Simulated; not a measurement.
How long does CCSD(T) take for C2H2Al2F?

C2H2Al2F (SMILES [F][AlH][C]#[C][AlH]) has 7 atoms, and is taken here as neutral and with spin multiplicity 2. A run at the CCSD(T)/def2-SVP level (88 basis functions) needed 12 s, on 2 threads of an Intel Xeon at 2.7 GHz.

Neighbour distances: Al–F 1.66 Å, Al–C 1.90 to 1.92 Å, C–C 1.24 Å, Al–H 1.57 to 1.60 Å. Single points, computed with an electronic-structure code. Settings: unrestricted. Hardware for each run: 2 threads of an Intel Xeon at 2.7 GHz.

Method   Basis                       Energy (hartree)  Correlation energy (hartree)  Dipole (D)  Wall time  Notes
PBE0     def2-TZVPD (218 functions)  −661.76446        –                             1.93        16 s       also forces
MP2      def2-TZVPP (205 functions)  −660.94284        −0.66555                      –           13 s       13 frozen orbitals
CCSD(T)  def2-SVP (88 functions)     −660.46555        −0.57526                      –           12 s       13 frozen orbitals

No ratio to PBE0/def2-TZVPD is drawn for MP2/def2-TZVPP or CCSD(T)/def2-SVP, since the runs differ in settings.

Another geometry was used too. Neighbour distances: Al–F 1.65 Å, Al–C 1.94 to 1.99 Å, C–C 1.24 Å, Al–H 1.53 to 1.62 Å. Single point, run with an electronic-structure code. Settings: def2-SVP (88 functions); unrestricted; no search from other starts. r²SCAN-D4 took 3.3 s on 2 threads of an Intel Xeon at 2.7 GHz. Result: energy −661.62938 hartree.

The CCSD(T)/def2-SVP run was launched with:
    dft run input.yaml --threads 2 --pin off --max-ram 4350MiB --events-out events.jsonl --progress --plain --runs-dir runs

Each time is the wall time of a single run on a shared host, where other jobs can slow it. The program was a development build of December 2026, and later builds may differ in speed. Unless noted, its times include a search for a lower state from other starts. The results hold for the settings shown, and need not be converged.
